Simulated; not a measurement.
# What PBE and r²SCAN cost for Rh2ZnSn

The system is a crystal of composition Rh2ZnSn. A relaxation of cell and atoms at the r²SCAN level (4 atoms, 12×12×12 k mesh) needed 55 s, on 1 thread of an Intel Xeon 6975P-C (Granite Rapids). Every run below took under a minute.

Starting cell: 4 atoms, space group Fm-3m, edges of 4.435 Å, angles of 60°, 15.43 Å³ per atom. Relaxations of cell and atoms, computed with an electronic-structure code. Settings: a 12×12×12 k mesh; no spin polarisation. Each one ran with 1 thread of an Intel Xeon 6975P-C (Granite Rapids).

| Method | Basis | Relaxed volume (Å³/atom) | Gap (eV) | Wall time |
| --- | --- | --- | --- | --- |
| PBE | PAW, 420 eV | 15.41 | none | 19 s |
| r²SCAN | PAW, 500 eV | 14.94 | none | 55 s |

No ratio is drawn from the two times, since the runs differ in settings.

The r²SCAN run was launched with `dft run input.yaml --threads 1 --pin off --max-ram 2560MiB --backend cpu --events-out ev --progress --plain --runs-dir out`.

Each time is the wall time of a single run on a host shared with other jobs, which makes it rough. The times of the program are those of a development build of December 2026. The results hold for the settings shown, and need not be converged.
